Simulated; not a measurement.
# What PBE and CCSD(T) cost for C4H15AlHfO7

C4H15AlHfO7 has 28 atoms, and is taken here as neutral and with spin multiplicity 1. A run at the CCSD(T)/def2-SVP level (263 basis functions) took 25 s, on one NVIDIA H100 GPU and 4 threads of an AMD EPYC 7R13 (Zen 3). Every run below took under a minute.

Neighbour distances include: Hf–Al 3.20 Å, Hf–O 1.93 to 2.19 Å, Al–O 1.71 to 1.83 Å, C–O 1.38 to 1.41 Å. Single points, run with an electronic-structure code. Settings: core potential. Hardware for each run: one NVIDIA H100 GPU and 4 threads of an AMD EPYC 7R13 (Zen 3).

| Method | Basis | Energy (hartree) | Dipole (D) | Wall time | Notes |
| --- | --- | --- | --- | --- | --- |
| LDA | def2-TZVPP | −972.83350 | 2.35 | 6.0 s | also forces |
| PBE-D4 | def2-TZVPP | −978.37442 | 2.24 | 9.1 s | also forces |
| B97M-V | def2-TZVPP | −979.05153 | 2.08 | 8.8 s | also forces |
| r²SCAN-D4 | def2-TZVPP | −978.91429 | 2.21 | 8.4 s | also forces |
| B3LYP-D4 | def2-TZVPP | −979.35062 | 2.22 | 8.3 s | also forces |
| PBE0-D4 | def2-TZVPP | −978.38514 | 2.20 | 11 s | also forces |
| ωB97M-V | def2-TZVPP | −978.92736 | 2.13 | 8.8 s | also forces |
| PBE-QIDH | def2-TZVPP | −978.12308 | – | 8.1 s |  |
| MP2 | def2-TZVPP | −977.22987 | – | 8.1 s |  |
| CCSD(T) | def2-SVP (263 functions) | −975.83202 | – | 25 s |  |

No ratio to PBE-D4/def2-TZVPP is drawn for the higher levels, because of different settings or a GPU on a shared host.

Each time is the wall time of a single run on a shared host, where other jobs can slow it. Other jobs may have used the GPU too. The program was a development build of December 2026, and later builds may differ in speed. Unless noted, its times include a search for a lower state from other starts. The results hold for the settings shown, and need not be converged.
